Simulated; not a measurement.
# Timings for MnSi32C32: PBEsol and HSE06

The system is a supercell of composition MnSi32C32 with a charge of +3 per cell. A run at the HSE06 level (65 atoms, 1×1×1 shifted k mesh) finished in 36 s, on one NVIDIA GB200 GPU and 8 threads of an Arm Neoverse V2. Every run below took under five minutes.

Cell: 65 atoms, edges of 8.714 Å, angles of 90°, 10.18 Å³ per atom. Single point with forces, populations and analysis of states, computed with an electronic-structure code. Settings: plane waves to 420 eV with PAW; a 1×1×1 shifted k mesh; spin-polarised; symmetry off; total moment held. HSE06 took 36 s on one NVIDIA GB200 GPU and 8 threads of an Arm Neoverse V2. Result: largest force 0.313 eV/Å.

At one k point in this cell, the results of HSE06 may be off.

Starting cell: 65 atoms, edges of 8.714 Å, angles of 90°, 10.18 Å³ per atom. Its atoms' positions may differ from those above. Relaxation of the atoms, computed with an electronic-structure code. Further output: populations. Settings: plane waves to 420 eV with PAW; a 1×1×1 shifted k mesh; no spin polarisation; symmetry off. PBEsol took 76 s on 7 threads of an Arm Neoverse V2. Result: gap 0.11 eV.

The HSE06 run was launched with `dft run in.yaml --threads 8 --pin off --max-ram 118750MiB --runs-dir r --events-out ev --progress --plain --backend cuda --devices 0, --max-vram 170GiB`.

Times are wall-clock times, each measured once on a shared host, where other jobs can slow it. Other jobs may have used the GPU too. The times of the program are those of a development build of December 2026. With spin, its times can include a search for a lower state. Gaps lie between the cell's highest filled and lowest empty level on the k mesh. The 1×1×1 mesh is coarse, and a denser one would cost more. The results hold for the settings shown, and need not be converged.
